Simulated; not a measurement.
What LDA and CCSD(T) cost for AlPH6O3

AlPH6O3 (SMILES [OH][Al-]([OH])([OH])[PH3+]) has 11 atoms, and is taken here as neutral and with spin multiplicity 1. A run at the CCSD(T)/def2-TZVPP level (261 basis functions) finished in 2.8 min, on 4 threads of an Arm Neoverse V1. Every run below took under five minutes.

Neighbour distances: Al–P 2.54 Å, Al–O 1.71 Å, P–H 1.41 Å, O–H 0.96 Å. Single points, computed with an electronic-structure code. Each one ran with 4 threads of an Arm Neoverse V1.

Method     Basis                       Energy (hartree)  Correlation energy (hartree)  HOMO–LUMO gap (eV)  Dipole (D)  Wall time  Notes
LDA        def2-TZVPP (261 functions)  −809.40333        –                             5.60                –           1.6 s
revPBE-D4  def2-TZVPP (261 functions)  −813.18817        –                             5.55                –           2.4 s
B97M-V     def2-TZVPP (261 functions)  −813.14855        –                             6.09                –           11 s
r²SCAN-D4  def2-TZVPP (261 functions)  −813.20934        –                             6.17                2.98        5.5 s      also forces
BHLYP-D4   def2-TZVPP (261 functions)  −813.27025        –                             10.32               –           3.1 s
HSE06-D4   def2-TZVPP (261 functions)  −812.86109        –                             7.22                –           3.4 s
PBE0-D4    def2-TZVPP (261 functions)  −812.88509        –                             8.00                –           3.1 s
B2PLYP     def2-TZVPP (261 functions)  −812.98719        –                             –                   –           5.5 s      13 frozen orbitals
MP2        def2-QZVPP (491 functions)  −812.13844        −1.05820                      –                   –           21 s       13 frozen orbitals
RPA@PBE    def2-TZVPP (261 functions)  −812.54448        −1.56012                      –                   –           7.0 s      13 frozen orbitals
CCSD(T)    def2-TZVPP (261 functions)  −812.09775        −1.04685                      –                   –           2.8 min    13 frozen orbitals

At the same numerical settings on the same kind of machine, B2PLYP/def2-TZVPP took about 3.5 times as long as LDA/def2-TZVPP, RPA@PBE/def2-TZVPP about 4.5 times and CCSD(T)/def2-TZVPP about 110 times. No ratio to LDA/def2-TZVPP is drawn for r²SCAN-D4/def2-TZVPP or MP2/def2-QZVPP, since the runs differ in settings.

The CCSD(T)/def2-TZVPP run was launched with:
    dft run in.yaml --threads 4 --pin off --events-out ev --progress --plain --max-ram 10444MiB

Each time is the wall time of a single run on a host shared with other jobs, which makes it rough. The times of the program are those of a development build of December 2026. Unless noted, its times include a search for a lower state from other starts. Results belong to these settings; their convergence is not shown here.
